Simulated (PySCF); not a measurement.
# C5H10F2OSi: results and run times by method

C5H10F2OSi (SMILES FC(F)C1C[SiH2]CCO1) has 19 atoms, and is taken here as neutral and with spin multiplicity 1. An NMR calculation at the PBE0/pcSseg-1 level (210 basis functions) finished in 72 s in PySCF, on 1 thread of an Arm Neoverse N1.

Neighbour distances include: Si–C 1.89 Å, C–F 1.35 Å, C–O 1.40 to 1.41 Å, C–C 1.52 to 1.53 Å. NMR calculations, run with PySCF 2.14.0 (with in-house routines). Settings: pcSseg-1 (210 functions); density fitting. Each run used 1 thread of an Arm Neoverse N1.

| Method | Mean C shielding (ppm) | Mean H shielding (ppm) | HOMO–LUMO gap (eV) | Wall time | Notes |
| --- | --- | --- | --- | --- | --- |
| B97-2 | 128.2 | 28.56 | 8.54 | 71 s |  |
| PBE0 | 128.8 | 28.32 | 8.88 | 72 s | continuum solvent, water |

No cost ratio is given, since the runs differ in settings.

Times are wall-clock times, each measured once on a host shared with other jobs, which makes it rough. The results hold for the settings shown, and need not be converged.
